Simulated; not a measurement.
# The cost of calculations on C4H9N

C4H9N (SMILES C1CCNC1) has 14 atoms, and is taken here as neutral and with spin multiplicity 3, which need not be its ground state. A run at the CCSD(T)/def2-SVP level (115 basis functions) took 7.1 min, on 1 thread of an Arm Neoverse V1. Every run below took under ten minutes.

Neighbour distances: C–N 1.46 Å, C–C 1.54 Å, N–H 1.01 Å, C–H 1.09 to 1.10 Å. Single points, computed with an electronic-structure code. Settings: def2-SVP (115 functions); unrestricted. Each one ran with 1 thread of an Arm Neoverse V1.

| Method | Energy (hartree) | Correlation energy (hartree) | Wall time | Notes |
| --- | --- | --- | --- | --- |
| PBE | −211.91322 | – | 28 s |  |
| SVWN5 | −210.27269 | – | 15 s |  |
| r²SCAN | −212.06301 | – | 54 s |  |
| HF | −210.76352 | – | 12 s |  |
| B3LYP | −212.19542 | – | 39 s |  |
| PBE0 | −211.94126 | – | 41 s |  |
| MP2 | −211.46982 | −0.70630 | 12 s | 5 frozen orbitals |
| CCSD(T) | −211.56116 | −0.79764 | 7.1 min | 5 frozen orbitals |

No ratio to PBE is drawn for the higher levels, because of different settings or searches for a lower state. MP2 gives 89 % of the correlation energy of CCSD(T).

The CCSD(T) run was launched with `dft run input.yaml --threads 1 --pin off --max-ram 3480MiB --events-out events.jsonl --progress --plain --runs-dir runs`.

Times are wall-clock times, each measured once on a host shared with other jobs, which makes it rough. The program was a development build of December 2026, and later builds may differ in speed. Unless noted, its times include a search for a lower state from other starts. Results belong to these settings; their convergence is not shown here.
